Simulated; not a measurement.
Timings for TiH3OCl3: PBE, CCSD(T) and more

TiH3OCl3 has 8 atoms, and is taken here as neutral and with spin multiplicity 1. A run at the CCSD(T)/def2-TZVPP level (263 basis functions) needed 3.0 min, on 8 threads of an Arm Neoverse V2. Every run below took under five minutes.

Neighbour distances: Ti–Cl 2.18 Å, Ti–O 1.75 Å, O–H 0.96 Å, H–H 0.75 Å. No bond of normal length joins TiHOCl3 and H2, which come within 3.34 Å. The geometry need not be a minimum. Single points, computed with an electronic-structure code. Each run used 8 threads of an Arm Neoverse V2.

Method     Basis                       Energy (hartree)  Correlation energy (hartree)  HOMO–LUMO gap (eV)  Wall time  Notes
LDA        def2-TZVPP (263 functions)  −2300.37911       –                             –                   1.0 s
PBE-D4     def2-TZVPP (263 functions)  −2306.57336       –                             –                   1.6 s
B97M-V     def2-TZVPP (263 functions)  −2306.83184       –                             –                   8.5 s
r²SCAN-D4  def2-TZVPP (263 functions)  −2307.27797       –                             –                   4.0 s
HF         STO-3G (53 functions)       −2279.50827       –                             –                   0.20 s
B3LYP-D4   def2-TZVPP (263 functions)  −2307.49706       –                             –                   2.5 s
PBE0-D4    def2-TZVPP (263 functions)  −2306.67971       –                             6.01                2.8 s
ωB97M-V    def2-TZVPP (263 functions)  −2307.24823       –                             –                   7.5 s
B2PLYP     def2-TZVPP (263 functions)  −2306.81912       –                             –                   4.5 s      21 frozen orbitals
MP2        def2-QZVPP (450 functions)  −2305.25989       −1.39423                      –                   12 s       21 frozen orbitals
RPA@PBE    def2-TZVPP (263 functions)  −2305.72441       −2.03582                      –                   4.1 s      21 frozen orbitals
CCSD(T)    def2-TZVPP (263 functions)  −2305.19542       −1.38737                      –                   3.0 min    21 frozen orbitals

With matching settings and hardware, B2PLYP/def2-TZVPP took about 2.9 times as long as PBE-D4/def2-TZVPP, RPA@PBE/def2-TZVPP about 2.7 times and CCSD(T)/def2-TZVPP about 110 times. No ratio to PBE-D4/def2-TZVPP is drawn for MP2/def2-QZVPP, since the runs differ in settings.

The CCSD(T)/def2-TZVPP run was launched with:
    dft run in.yaml --threads 8 --pin off --events-out ev --progress --plain --max-ram 19148MiB

Times are wall-clock times, each measured once on a host shared with other jobs, which makes it rough. The times of the program are those of a development build of December 2026. Unless noted, its times include a search for a lower state from other starts. The results hold for the settings shown, and need not be converged.
